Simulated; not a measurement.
# The cost of calculations on CH8BFN2

CH8BFN2 has 13 atoms, and is taken here as neutral and with spin multiplicity 1. A geometry optimisation at the PBE0-D4/def2-SVP level (110 basis functions) needed 41 s, on 4 threads of an Arm Neoverse V2. Every run below took under a minute.

Neighbour distances at the start include: B–F 1.33 Å, C–N 1.44 Å, B–N 1.48 Å, N–H 1.01 to 1.04 Å. No bond of normal length joins BNH3F and CH5N, which come within 2.27 Å. Geometry optimisation, run with an electronic-structure code. Settings: def2-SVP (110 functions). PBE0-D4 took 41 s on 4 threads of an Arm Neoverse V2. Result: energy −276.70831 hartree, dipole 4.14 D.

Neighbour distances at the start include: B–F 1.34 Å, C–N 1.45 Å, B–N 1.39 Å, N–H 1.01 to 1.04 Å. No bond of normal length joins BNH3F and CH5N, which come within 1.87 Å. Geometry optimisation, run with an electronic-structure code. Settings: def2-SVP (110 functions). CAM-B3LYP-D4 took 33 s on 4 threads of an Intel Xeon Platinum 8488C (Sapphire Rapids). Result: energy −276.90001 hartree, dipole 4.11 D.

The PBE0-D4 run was launched with `dft run input.yaml --threads 4 --pin off --max-ram 5120MiB --backend cpu --events-out ev --progress --plain --runs-dir out`.

Times are wall-clock times, each measured once on a host shared with other jobs, which makes it rough. The program was a development build of December 2026, and later builds may differ in speed. Unless noted, its times include a search for a lower state from other starts. The results hold for the settings shown, and need not be converged.
